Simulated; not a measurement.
# Timings for Si2NH7S: r²SCAN and PBE0

Si2NH7S (SMILES [SiH3]N[SiH2]S) has 11 atoms, and is taken here as neutral and with spin multiplicity 3, which need not be its ground state. A run at the PBE0/def2-TZVPD level (232 basis functions) finished in 38 s, on 2 threads of an Intel Xeon Platinum 8488C (Sapphire Rapids). Every run below took under a minute.

Neighbour distances include: Si–S 2.16 Å, Si–N 1.74 to 1.75 Å, S–H 1.35 Å, Si–H 1.49 Å. Single point, computed with an electronic-structure code. Settings: def2-TZVPD (232 functions); unrestricted. PBE0 took 38 s on 2 threads of an Intel Xeon Platinum 8488C (Sapphire Rapids). Result: energy −1035.61516 hartree.

Another geometry was used too. Neighbour distances include: Si–S 2.15 Å, Si–N 1.72 to 1.74 Å, S–H 1.32 Å, Si–H 1.46 to 1.47 Å. Single point, run with an electronic-structure code. Settings: def2-SVP (103 functions); unrestricted; no search from other starts. r²SCAN-D4 took 4.8 s on 2 threads of an Intel Xeon Platinum 8488C (Sapphire Rapids). Result: energy −1035.52868 hartree.

The PBE0/def2-TZVPD run was launched with `dft run input.yaml --threads 2 --pin off --max-ram 4350MiB --events-out events.jsonl --progress --plain --runs-dir runs`.

Times are wall-clock times, each measured once on a host shared with other jobs, which makes it rough. The program was a development build of December 2026, and later builds may differ in speed. Unless noted, its times include a search for a lower state from other starts. Results belong to these settings; their convergence is not shown here.
